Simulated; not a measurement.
In20As20HCl at 4 levels of theory: results, times and hardware

The system is a slab of composition In20As20HCl. A run at the HSE06-D3(BJ) level (42 atoms, 2×2×1 k mesh) took 2.6 min, on one NVIDIA H100 GPU and 2 threads of an AMD EPYC 7R13 (Zen 3).

Cell: 42 atoms, edges of 8.567, 12.116 and 24.067 Å, angles of 90°. Single points, computed with an electronic-structure code. Settings: a 2×2×1 k mesh; no spin polarisation.

Method        Basis        Gap (eV)  Largest force (eV/Å)  Wall time  Hardware                                                 Notes
PBE           PAW, 420 eV  0.30      1.243                 2.1 min    4 threads, Intel Xeon at 2.5 GHz (Skylake/Cascade Lake)  also forces
PBEsol        PAW, 420 eV  0.26      1.202                 2.3 min    4 threads, Intel Xeon at 2.5 GHz (Skylake/Cascade Lake)  also forces
r²SCAN        PAW, 500 eV  0.53      1.235                 8.6 s      1 × NVIDIA H100 + 2 threads, AMD EPYC 7R13 (Zen 3)       also forces
HSE06-D3(BJ)  PAW, 420 eV  0.82      –                     2.6 min    1 × NVIDIA H100 + 2 threads, AMD EPYC 7R13 (Zen 3)

No ratio to PBE is drawn for r²SCAN or HSE06-D3(BJ), since the runs differ in hardware and settings. From PBE to HSE06-D3(BJ) the gap goes from 0.30 to 0.82 eV. The forces show that the atoms are well away from equilibrium.

Each time is the wall time of a single run on a shared host, where other jobs can slow it. Other jobs may have used the GPU too. The times of the program are those of a development build of December 2026. Gaps lie between the cell's highest filled and lowest empty level on the k mesh. Results belong to these settings; their convergence is not shown here.
